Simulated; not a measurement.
Timings for BSiH3O2: PBE, CCSD(T) and more

BSiH3O2 has 7 atoms, and is taken here as neutral and with spin multiplicity 1. A run at the CCSD(T)/def2-TZVPP level (177 basis functions) needed 13 s, on 2 threads of an AMD EPYC 9R45 (Zen 5).

Neighbour distances include: Si–O 1.64 Å, B–O 1.35 to 1.36 Å, Si–H 1.54 Å, O–H 0.96 Å. Single points, run with an electronic-structure code. Settings: def2-TZVPP (177 functions). Hardware for each run: 2 threads of an AMD EPYC 9R45 (Zen 5).

Method     Energy (hartree)  Correlation energy (hartree)  HOMO–LUMO gap (eV)  Wall time  Notes
PBE-D4     −466.41354        –                             –                   0.80 s
r²SCAN-D4  −466.64150        –                             –                   1.4 s
B3LYP-D4   −466.80112        –                             –                   1.0 s
PBE0-D4    −466.44343        –                             4.31                1.0 s
ωB97M-V    −466.69222        –                             –                   2.5 s
CCSD(T)    −465.99408        −0.72137                      –                   13 s       8 frozen orbitals

At the same numerical settings on the same kind of machine, ωB97M-V took about 1.8 times as long as r²SCAN-D4, and CCSD(T) about 9.3 times.

The CCSD(T) run was launched with:
    dft run in.yaml --threads 2 --pin off --events-out ev --progress --plain --max-ram 4352MiB

Each time is the wall time of a single run on a shared host, where other jobs can slow it. The times of the program are those of a development build of December 2026. Unless noted, its times include a search for a lower state from other starts. Results belong to these settings; their convergence is not shown here.
